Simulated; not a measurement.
The cost of calculations on Si2H6OCl2F2

Si2H6OCl2F2 has 13 atoms, and is taken here as neutral and with spin multiplicity 1. A run at the CCSD(T)/def2-TZVPP level (345 basis functions) took 12 s, on one NVIDIA H100 GPU and 4 threads of an AMD EPYC 7R13 (Zen 3). Every run below took under a minute.

Neighbour distances: Si–Cl 2.00 to 2.02 Å, Si–F 1.57 Å, Si–H 1.48 to 1.49 Å, O–H 0.96 Å. No bond of normal length joins SiCl2F2, SiH4 and H2O, which come within 2.20 Å. The geometry need not be a minimum. Single points, computed with an electronic-structure code.

Method     Basis                       Energy (hartree)  Correlation energy (hartree)  HOMO–LUMO gap (eV)  Wall time  Hardware                                            Notes
LDA        def2-TZVPP (345 functions)  −1771.15965       –                             –                   3.8 s      1 × NVIDIA H100 + 4 threads, AMD EPYC 7R13 (Zen 3)
PBE-D4     def2-TZVPP (345 functions)  −1777.36079       –                             –                   4.2 s      1 × NVIDIA H100 + 4 threads, AMD EPYC 7R13 (Zen 3)
B97M-V     def2-TZVPP (345 functions)  −1777.83213       –                             –                   7.5 s      1 × NVIDIA H100 + 4 threads, AMD EPYC 7R13 (Zen 3)
r²SCAN-D4  def2-TZVPP (345 functions)  −1778.08312       –                             –                   6.0 s      1 × NVIDIA H100 + 4 threads, AMD EPYC 7R13 (Zen 3)
HF         STO-3G (57 functions)       −1753.86976       –                             –                   0.30 s     4 threads, AMD EPYC 7R13 (Zen 3)
B3LYP-D4   def2-TZVPP (345 functions)  −1778.40590       –                             –                   3.5 s      1 × NVIDIA H100 + 4 threads, AMD EPYC 7R13 (Zen 3)
PBE0-D4    def2-TZVPP (345 functions)  −1777.49614       –                             9.45                5.0 s      1 × NVIDIA H100 + 4 threads, AMD EPYC 7R13 (Zen 3)
ωB97M-V    def2-TZVPP (345 functions)  −1778.14625       –                             –                   4.9 s      1 × NVIDIA H100 + 4 threads, AMD EPYC 7R13 (Zen 3)
PBE-QIDH   def2-TZVPP (345 functions)  −1777.12774       –                             –                   6.5 s      1 × NVIDIA H100 + 4 threads, AMD EPYC 7R13 (Zen 3)  23 frozen orbitals
MP2        def2-QZVPP (631 functions)  −1776.09715       −1.52344                      –                   5.5 s      1 × NVIDIA H100 + 4 threads, AMD EPYC 7R13 (Zen 3)  23 frozen orbitals
RPA@PBE    def2-TZVPP (345 functions)  −1776.66338       −2.24127                      –                   7.5 s      1 × NVIDIA H100 + 4 threads, AMD EPYC 7R13 (Zen 3)  23 frozen orbitals
CCSD(T)    def2-TZVPP (345 functions)  −1776.02328       −1.50729                      –                   12 s       1 × NVIDIA H100 + 4 threads, AMD EPYC 7R13 (Zen 3)  23 frozen orbitals

No ratio to PBE-D4/def2-TZVPP is drawn for the higher levels, because of different settings or a GPU on a shared host.

The CCSD(T)/def2-TZVPP run was launched with:
    dft run in.yaml --threads 4 --pin off --events-out ev --progress --plain --max-ram 66560MiB --backend cuda --devices 0, --max-vram 37GiB

Each time is the wall time of a single run on a shared host, where other jobs can slow it. Other jobs may have used the GPU too. The times of the program are those of a development build of December 2026. Unless noted, its times include a search for a lower state from other starts. The results hold for the settings shown, and need not be converged.
